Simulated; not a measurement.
# The cost of calculations on CHBrLiSi

CHBrLiSi (SMILES [CH]=[Si+][Li-][Br]) has 5 atoms, and is taken here as neutral and with spin multiplicity 2. A run at the r²SCAN-D4/def2-SVP level (78 basis functions) took 5.1 s, on 2 threads of an Intel Xeon at 2.7 GHz. Every run below took under ten seconds.

Neighbour distances: Li–Br 2.29 Å, Si–C 1.72 Å, Li–Si 2.53 Å, C–H 1.07 Å. Single points, run with an electronic-structure code. Settings: unrestricted. Hardware for each run: 2 threads of an Intel Xeon at 2.7 GHz.
- r²SCAN-D4 (def2-SVP, 78 functions; no search from other starts): 5.1 s; energy −2909.30397 hartree
- HF (STO-3G, 38 functions): 1.4 s; energy −2875.56019 hartree

No cost ratio is given, since the runs differ in settings. ⟨S²⟩ of the unrestricted determinant reaches 1.43, against 0.75 for a pure spin state.

The r²SCAN-D4/def2-SVP run was launched with `dft run input.yaml --threads 2 --pin off --max-ram 4350MiB --events-out events.jsonl --progress --plain --runs-dir runs`.

Times are wall-clock times, each measured once on a shared host, where other jobs can slow it. The program was a development build of December 2026, and later builds may differ in speed. Unless noted, its times include a search for a lower state from other starts. The results hold for the settings shown, and need not be converged.
